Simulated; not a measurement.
# Timings for C2H7FGeOS: PBE, CCSD(T) and more

C2H7FGeOS (SMILES C[O][Ge]([CH3])([F])[SH]) has 13 atoms, and is taken here as neutral and with spin multiplicity 1. A run at the CCSD(T)/def2-TZVPP level (312 basis functions) took 14 s, on one NVIDIA H100 GPU and 2 threads of an AMD EPYC 7R13 (Zen 3). Every run below took under a minute.

Neighbour distances include: Ge–S 2.19 Å, Ge–F 1.74 Å, Ge–O 1.76 Å, Ge–C 1.93 Å. Single points, run with an electronic-structure code. Each one ran with one NVIDIA H100 GPU and 2 threads of an AMD EPYC 7R13 (Zen 3).

| Method | Basis | Energy (hartree) | Correlation energy (hartree) | HOMO–LUMO gap (eV) | Dipole (D) | Wall time | Notes |
| --- | --- | --- | --- | --- | --- | --- | --- |
| PBE-D4 | def2-TZVPP (312 functions) | −2730.14292 | – | 5.58 | 2.05 | 15 s | also forces |
| r²SCAN-D4 | def2-TZVPP (312 functions) | −2730.75040 | – | 6.22 | 2.11 | 16 s | also forces |
| PBE0-D4 | def2-TZVPP (312 functions) | −2730.24231 | – | 7.95 | – | 13 s |  |
| ωB97M-V | def2-TZVPP (312 functions) | −2730.67757 | – | 11.97 | 2.10 | 11 s | also forces |
| ωB97X-V | def2-TZVPP (312 functions) | −2730.57925 | – | 12.49 | – | 13 s |  |
| B2PLYP | def2-TZVPP (312 functions) | −2730.23841 | – | – | – | 9.5 s | 18 frozen orbitals |
| MP2 | def2-QZVPP (597 functions) | −2728.91387 | −1.61270 | – | – | 15 s | 18 frozen orbitals |
| CCSD(T) | def2-TZVPP (312 functions) | −2728.59316 | −1.35737 | – | – | 14 s | 18 frozen orbitals |

No ratio to PBE-D4/def2-TZVPP is drawn for the higher levels, because of different settings or a GPU on a shared host. A busy host probably lengthened these runs.

The CCSD(T)/def2-TZVPP run was launched with `dft run in.yaml --threads 2 --pin off --events-out ev --progress --plain --max-ram 32768MiB --backend cuda --devices 0, --max-vram 18GiB`.

Times are wall-clock times, each measured once on a host shared with other jobs, which makes it rough. Other jobs may have used the GPU too. The times of the program are those of a development build of December 2026. Unless noted, its times include a search for a lower state from other starts. The results hold for the settings shown, and need not be converged.
